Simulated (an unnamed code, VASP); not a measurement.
# How long does HSE06 take for PdSeS?

The system is a slab of composition PdSeS. A run at the HSE06 level (3 atoms, 6×6×1 k mesh) finished in 1.8 min in the unnamed code, on 4 threads of an Arm Neoverse V1.

Cell: 3 atoms, edges of 3.598, 3.598 and 29.930 Å, angles of 90°, 90° and 120°. Single points with forces and stress, computed with the unnamed code. Settings: no spin polarisation.

| Method | Basis | k mesh | Gap (eV) | Largest force (eV/Å) | Wall time | Hardware | Notes |
| --- | --- | --- | --- | --- | --- | --- | --- |
| PBE | PAW, 420 eV | 6×6×1 | 1.06 | 0.139 | 2.2 s | 4 threads, Arm Neoverse V1 |  |
| r²SCAN | PAW, 500 eV | 12×12×1 | 1.09 | 0.000 | 21 s | 4 threads, AMD EPYC (Zen 3) | also bands on a path and fields on a grid |
| HSE06 | PAW, 420 eV | 6×6×1 | 1.60 | 0.307 | 1.8 min | 4 threads, Arm Neoverse V1 |  |
| HSE06 | PAW, 420 eV | 6×6×1 | 1.60 | 0.307 | 2.5 min | 1 × NVIDIA H100 + 2 threads, AMD EPYC 7R13 (Zen 3) | also bands on a path |
| PBE0 | PAW, 420 eV | 6×6×1 | 2.27 | 0.309 | 4.6 min | 4 threads, AMD EPYC (Zen 3) | also bands on a path |

With matching settings and hardware, HSE06 (CPU) took about 49 times as long as PBE. No ratio to PBE is drawn for r²SCAN, HSE06 (GPU) or PBE0, since the runs differ in hardware and settings. From PBE to HSE06 (CPU) the gap goes from 1.06 to 1.60 eV.

The cell is the same as above. Single points with forces and stress, run with VASP 6.6.1. Settings: a 6×6×1 k mesh; no spin polarisation. Hardware for each run: 1 MPI rank on an AMD EPYC (Zen 5).

| Method | Basis | Gap (eV) | Largest force (eV/Å) | Notes |
| --- | --- | --- | --- | --- |
| PBE | PAW (Pd, S, Se), 400 eV | 1.05 | 0.142 |  |
| r²SCAN | PAW (Pd, S, Se), 440 eV | 1.20 | 0.021 | also fields on a grid |
| PBE0 | PAW (Pd, S, Se), 400 eV | 2.27 | 0.310 |  |

From PBE to PBE0 the gap goes from 1.05 to 2.27 eV.

Another structure of this composition, at the start: 3 atoms, edges of 3.640, 3.640 and 29.930 Å, angles of 90°, 90° and 120°. Relaxations of the atoms and part of the cell, computed with the unnamed code. Settings: a 12×12×1 k mesh; no spin polarisation. Each one ran with 4 threads of an AMD EPYC (Zen 3).

| Method | Basis | Gap (eV) | Wall time |
| --- | --- | --- | --- |
| PBEsol | PAW, 420 eV | 0.96 | 30 s |
| r²SCAN | PAW, 500 eV | 1.09 | 78 s |

No cost ratio is given, since the runs differ in settings.

The HSE06 (CPU) run was launched with `dft run input.yaml --threads 4 --pin off --max-ram 4608MiB --backend cpu --events-out ev --progress --plain --runs-dir out`.

Each time is the wall time of a single run on a host shared with other jobs, which makes it rough. Other jobs may have used the GPU too. The unnamed code was a development build of December 2026, and later builds may differ in speed. Gaps lie between the cell's highest filled and lowest empty level on the k mesh. Results belong to these settings; their convergence is not shown here.
